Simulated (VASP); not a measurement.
# The cost of calculations on AcSn

The system is a crystal of composition AcSn. A run at the r²SCAN level (2 atoms, 8×8×8 k mesh) needed 3.4 min in VASP, with 1 MPI rank on an Intel Xeon.

Cell: 2 atoms, space group Pm-3m, edges of 4.109 Å, angles of 90°, 34.69 Å³ per atom. Single points, computed with VASP 6.6.1. Settings: no spin polarisation. Each run used 1 MPI rank on an Intel Xeon.

| Method | Basis | k mesh | Gap (eV) | Pressure (GPa) | Wall time |
| --- | --- | --- | --- | --- | --- |
| PBE | PAW (Ac, Sn_d), 500 eV | 6×6×6 | none | 0.0 | 16 s |
| r²SCAN | PAW (Ac, Sn_d), 800 eV | 8×8×8 | none | 0.1 | 3.4 min |

No ratio is drawn from the two times, since the runs differ in settings. The time of r²SCAN includes a first step with PBE, which took 46 s.

Each step of the r²SCAN run was launched with `mpirun -np 1 vasp_std > vasp.out`.

Times are wall-clock times, each measured once on a host shared with other jobs, which makes it rough. The results hold for the settings shown, and need not be converged.
